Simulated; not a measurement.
# TiF2: results and run times by method

TiF2 has 3 atoms, and is taken here as neutral and with spin multiplicity 5, which need not be its ground state. A run at the CCSDT(Q)/def2-SVP level (59 basis functions) needed 61 s, on one NVIDIA H100 GPU and 2 threads of an AMD EPYC 7R13 (Zen 3). Every run below took under five minutes.

Neighbour distances: Ti–F 2.02 Å. Single points, computed with an electronic-structure code. Settings: def2-SVP (59 functions).

| Method | Energy (hartree) | Correlation energy (hartree) | Wall time | Hardware | Notes |
| --- | --- | --- | --- | --- | --- |
| BLYP | −1048.77812 | – | 59 s | 1 thread, AMD EPYC 7R13 (Zen 3) | unrestricted |
| PBE | −1048.35013 | – | 67 s | 1 thread, AMD EPYC 7R13 (Zen 3) | unrestricted |
| r²SCAN | −1048.64995 | – | 2.4 min | 1 thread, AMD EPYC 7R13 (Zen 3) | unrestricted; also forces |
| HF | −1046.96667 | – | 11 s | 1 thread, AMD EPYC 7R13 (Zen 3) | unrestricted |
| B3LYP | −1048.76651 | – | 26 s | 1 thread, AMD EPYC 7R13 (Zen 3) | unrestricted |
| PBE0 | −1048.35654 | – | 45 s | 1 thread, AMD EPYC 7R13 (Zen 3) | unrestricted; also forces |
| ωB97M-V | −1048.61279 | – | 4.5 min | 1 thread, AMD EPYC 7R13 (Zen 3) | unrestricted; also forces |
| B2PLYP | −1048.31581 | – | 66 s | 1 thread, AMD EPYC 7R13 (Zen 3) | 11 frozen orbitals; unrestricted |
| RPA@PBE | −1047.62141 | −0.76488 | 93 s | 1 thread, AMD EPYC 7R13 (Zen 3) | 11 frozen orbitals; unrestricted |
| CCSD(T) | −1047.35132 | −0.39113 | 2.6 min | 1 thread, AMD EPYC 7R13 (Zen 3) | 11 frozen orbitals; restricted open-shell; also forces |
| CCSDT(Q) | −1047.35587 | −0.38920 | 61 s | 1 × NVIDIA H100 + 2 threads, AMD EPYC 7R13 (Zen 3) | 11 frozen orbitals; unrestricted |

No ratio to PBE is drawn for the higher levels, because of different hardware or settings or searches for a lower state.

The CCSDT(Q) run was launched with `dft run in.yaml --threads 2 --pin off --events-out ev --progress --plain --max-ram 16896MiB --backend cuda --devices 0, --max-vram 18GiB`.

Times are wall-clock times, each measured once on a host shared with other jobs, which makes it rough. Other jobs may have used the GPU too. The program was a development build of December 2026, and later builds may differ in speed. Unless noted, its times include a search for a lower state from other starts. The results hold for the settings shown, and need not be converged.
